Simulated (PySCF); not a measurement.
# The cost of calculations on C5HF3O3

C5HF3O3 (SMILES O=c1occ(C(F)=C(F)F)o1) has 12 atoms, and is taken here as neutral and with spin multiplicity 1. An NMR calculation at the PBE0/pcSseg-1 level (192 basis functions) needed 97 s in PySCF, on 1 thread of an Intel Xeon at 2.5 GHz. Every run below took under five minutes.

Neighbour distances: C–F 1.31 to 1.34 Å, C–O 1.18 to 1.37 Å, C–C 1.34 to 1.44 Å, C–H 1.07 Å. NMR calculations, run with PySCF 2.14.0 (with in-house routines). Settings: density fitting.
- KT2 (MINI, 56 functions): 10 s on 1 thread of an Arm Neoverse V1; mean C shielding 116.6 ppm, mean H shielding 22.40 ppm, HOMO–LUMO gap 3.37 eV
- PBE0 (pcSseg-1, 192 functions; also fields on a grid): 97 s on 1 thread of an Intel Xeon at 2.5 GHz; mean C shielding 41.7 ppm, mean H shielding 24.45 ppm, HOMO–LUMO gap 5.56 eV

No cost ratio is given, since the runs differ in hardware and settings.

Each time is the wall time of a single run on a host shared with other jobs, which makes it rough. The results hold for the settings shown, and need not be converged.
